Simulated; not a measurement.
# C2H4F3InO: results and run times by method

C2H4F3InO has 11 atoms, and is taken here as neutral and with spin multiplicity 1. A run at the CCSD(T)/def2-SVP level (130 basis functions) finished in 73 s, on 2 threads of an Arm Neoverse V1. Every run below took under five minutes.

Neighbour distances include: In–F 1.95 to 2.31 Å, In–O 2.09 Å, In–C 2.72 Å, C–F 1.35 to 1.51 Å. Single points, computed with an electronic-structure code. Settings: core potential. Each one ran with 2 threads of an Arm Neoverse V1.

| Method | Basis | Energy (hartree) | Correlation energy (hartree) | Wall time | Notes |
| --- | --- | --- | --- | --- | --- |
| MP2 | def2-TZVPP (292 functions) | −642.32026 | −1.60263 | 16 s | 10 frozen orbitals |
| CCSD(T) | def2-SVP (130 functions) | −641.31483 | −1.16239 | 73 s | 10 frozen orbitals |

No cost ratio is given, since the runs differ in settings.

The CCSD(T)/def2-SVP run was launched with `dft run input.yaml --threads 2 --pin off --max-ram 6090MiB --events-out events.jsonl --progress --plain --runs-dir runs`.

Each time is the wall time of a single run on a host shared with other jobs, which makes it rough. The program was a development build of December 2026, and later builds may differ in speed. Unless noted, its times include a search for a lower state from other starts. Results belong to these settings; their convergence is not shown here.
